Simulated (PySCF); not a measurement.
# Timings for C2H7BF2Si: PBE, B3LYP and more

C2H7BF2Si (SMILES FB(F)CC[SiH3]) has 13 atoms, and is taken here as neutral and with spin multiplicity 1. An NMR calculation at the B3LYP/pcSseg-1 level (144 basis functions) finished in 12 s in PySCF, on 1 thread of an Arm Neoverse V1.

Neighbour distances include: Si–C 1.89 Å, B–F 1.32 Å, C–C 1.53 Å, B–C 1.56 Å. NMR calculations, computed with PySCF 2.14.0 (with in-house routines). Settings: pcSseg-1 (144 functions); density fitting. Each run used 1 thread of an Arm Neoverse V1.

| Method | Mean C shielding (ppm) | Mean H shielding (ppm) | HOMO–LUMO gap (eV) | Wall time |
| --- | --- | --- | --- | --- |
| KT3 | 175.0 | 29.17 | 6.80 | 18 s |
| PBE | 173.1 | 28.96 | 6.62 | 19 s |
| B3LYP | 172.9 | 29.24 | 8.47 | 12 s |
| LC-ωPBE | 185.1 | 29.24 | 14.03 | 22 s |
| PBE0 | 179.0 | 29.09 | 8.93 | 12 s |

At the same numerical settings on the same kind of machine, PBE0 took about 0.66 times as long as PBE. A ratio under one can come from fewer iterations or a quieter host.

Times are wall-clock times, each measured once on a host shared with other jobs, which makes it rough. The results hold for the settings shown, and need not be converged.
